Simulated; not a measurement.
# What PBE and PBE0 cost for B2H4F2

B2H4F2 has 8 atoms, and is taken here as neutral and with spin multiplicity 3, which need not be its ground state. A run at the PBE0-D4/def2-TZVP level (148 basis functions) took 3.9 s, on 4 threads of an Arm Neoverse V2. Every run below took under ten seconds.

Neighbour distances: B–F 1.34 Å, B–B 1.77 Å, B–H 1.19 to 1.41 Å. Single points, computed with an electronic-structure code. Settings: def2-TZVP (148 functions); unrestricted; no search from other starts. Each run used 4 threads of an Arm Neoverse V2.

| Method | Energy (hartree) | Wall time | Notes |
| --- | --- | --- | --- |
| PBE-D4 | −251.43749 | 1.7 s | started from an earlier run |
| r²SCAN-D4 | −251.59098 | 2.9 s | started from an earlier run |
| PBE0-D4 | −251.43439 | 3.9 s |  |

No ratio to PBE-D4 is drawn for r²SCAN-D4 or PBE0-D4, because of different settings or a start from an earlier run.

The PBE0-D4 run was launched with `dft run in.yaml --threads 4 --pin off --events-out ev --progress --plain --max-ram 3916MiB`.

Times are wall-clock times, each measured once on a host shared with other jobs, which makes it rough. The times of the program are those of a development build of December 2026. The results hold for the settings shown, and need not be converged.
